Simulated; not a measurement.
# How long does CCSD(T) take for Au2O?

Au2O has 3 atoms, and is taken here with a charge of −1 and with spin multiplicity 4, which need not be its ground state. A run at the CCSD(T)/def2-TZVPD level (126 basis functions) took 29 s, on 4 threads of an Arm Neoverse V1, building on an earlier run. Every run below took under a minute.

Neighbour distances: Au–Au 3.26 Å, Au–O 2.05 Å. Single points, computed with an electronic-structure code. Settings: def2-TZVPD (126 functions); unrestricted; no search from other starts; core potential; started from an earlier run. Each run used 4 threads of an Arm Neoverse V1.

| Method | Energy (hartree) | Correlation energy (hartree) | Wall time | Notes |
| --- | --- | --- | --- | --- |
| PBE-D4 | −346.72948 | – | 1.9 s |  |
| revPBE-D4 | −346.87449 | – | 1.9 s |  |
| B97M-V | −346.65230 | – | 8.0 s |  |
| r²SCAN-D4 | −346.80052 | – | 4.5 s |  |
| BHLYP-D4 | −346.38287 | – | 3.5 s |  |
| CAM-B3LYP-D4 | −346.58370 | – | 3.8 s |  |
| r²SCAN0-D4 | −346.65078 | – | 4.6 s |  |
| RPA@PBE | −345.84646 | −1.52013 | 3.6 s | 1 frozen orbital |
| CCSD(T) | −345.50719 | −1.05858 | 29 s | 1 frozen orbital |

No ratio to PBE-D4 is drawn for the higher levels, because of different settings or a start from an earlier run. The highest filled level lies above zero in at least one run, where the extra charge is then held only by the finite basis.

The CCSD(T) run was launched with `dft run in.yaml --threads 4 --pin off --events-out ev --progress --plain --max-ram 3916MiB`.

Times are wall-clock times, each measured once on a host shared with other jobs, which makes it rough. The times of the program are those of a development build of December 2026. Results belong to these settings; their convergence is not shown here.
